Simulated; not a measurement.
# SnI3: results and run times by method

SnI3 has 4 atoms, and is taken here with a charge of −1 and with spin multiplicity 3, which need not be its ground state. A run at the PBE0-D4/def2-TZVPD level (233 basis functions) took 35 s, on 4 threads of an Arm Neoverse V2. Every run below took under a minute.

Neighbour distances: Sn–I 2.87 to 2.88 Å. Single points, computed with an electronic-structure code. Settings: def2-TZVPD (233 functions); unrestricted; no search from other starts; core potential. Each one ran with 4 threads of an Arm Neoverse V2.
- PBE-D4 (started from an earlier run): 7.0 s; energy −1107.56839 hartree
- r²SCAN-D4 (started from an earlier run): 18 s; energy −1108.02595 hartree
- PBE0-D4: 35 s; energy −1107.64558 hartree

No ratio to PBE-D4 is drawn for r²SCAN-D4 or PBE0-D4, because of different settings or a start from an earlier run. The highest filled level lies above zero in at least one run, where the extra charge is then held only by the finite basis.

The PBE0-D4 run was launched with `dft run in.yaml --threads 4 --pin off --events-out ev --progress --plain --max-ram 3916MiB`.

Times are wall-clock times, each measured once on a host shared with other jobs, which makes it rough. The program was a development build of December 2026, and later builds may differ in speed. The results hold for the settings shown, and need not be converged.
